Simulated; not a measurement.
# What PBEsol and r²SCAN cost for BaS

The system is a crystal of composition BaS. A relaxation of cell and atoms at the r²SCAN+rVV10 level (8 atoms, 2×6×6 k mesh) took 87 s, on 2 threads of an AMD EPYC 7R13 (Zen 3).

Starting cell: 8 atoms, space group Fm-3m, edges of 12.665, 4.476 and 4.479 Å, angles of 90°, 31.74 Å³ per atom. Relaxation of cell and atoms, computed with an electronic-structure code. Settings: plane waves to 500 eV with PAW; a 2×6×6 k mesh; no spin polarisation. r²SCAN+rVV10 took 87 s on 2 threads of an AMD EPYC 7R13 (Zen 3). Result: relaxed volume 32.67 Å³/atom, gap 2.50 eV.

Starting cell: 16 atoms, space group P1, edges of 12.991, 9.018 and 4.473 Å, angles of 90.4°, 90.8° and 89°, 32.74 Å³ per atom. Relaxation of cell and atoms, run with an electronic-structure code. Further output: fields on a grid. Settings: plane waves to 420 eV with PAW; a 2×2×4 k mesh; no spin polarisation. PBEsol took 46 s on one NVIDIA H100 GPU and 2 threads of an AMD EPYC 7R13 (Zen 3). Result: relaxed volume 31.74 Å³/atom, gap 2.04 eV.

The r²SCAN+rVV10 run was launched with `dft run input.yaml --threads 2 --pin off --max-ram 20275MiB --backend cpu --events-out ev --progress --plain --runs-dir out`.

Times are wall-clock times, each measured once on a shared host, where other jobs can slow it. Other jobs may have used the GPU too. The program was a development build of December 2026, and later builds may differ in speed. Gaps are read on the k mesh, which can miss the band edges. Results belong to these settings; their convergence is not shown here.
